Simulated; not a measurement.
# What HF and r²SCAN cost for C6H3FN2

C6H3FN2 (SMILES N#Cc1ccc(F)cn1) has 12 atoms, and is taken here as neutral and with spin multiplicity 1. A run at the r²SCAN-D4/def2-SVP level (141 basis functions) finished in 2.4 s, on 2 threads of an Intel Xeon Platinum 8488C (Sapphire Rapids). Every run below took under ten seconds.

Neighbour distances: C–F 1.34 Å, C–N 1.14 to 1.33 Å, C–C 1.38 to 1.42 Å, C–H 1.08 Å. Single points, computed with an electronic-structure code. Each run used 2 threads of an Intel Xeon Platinum 8488C (Sapphire Rapids).
- r²SCAN-D4 (def2-SVP, 141 functions; no search from other starts): 2.4 s; energy −439.19469 hartree, HOMO–LUMO gap 4.42 eV
- HF (STO-3G, 48 functions): 0.32 s; energy −431.64064 hartree

No ratio is drawn from the two times, since the runs differ in settings.

The r²SCAN-D4/def2-SVP run was launched with `dft run input.yaml --threads 2 --pin off --max-ram 5220MiB --events-out events.jsonl --progress --plain --runs-dir runs`.

Times are wall-clock times, each measured once on a shared host, where other jobs can slow it. The program was a development build of December 2026, and later builds may differ in speed. Unless noted, its times include a search for a lower state from other starts. Results belong to these settings; their convergence is not shown here.
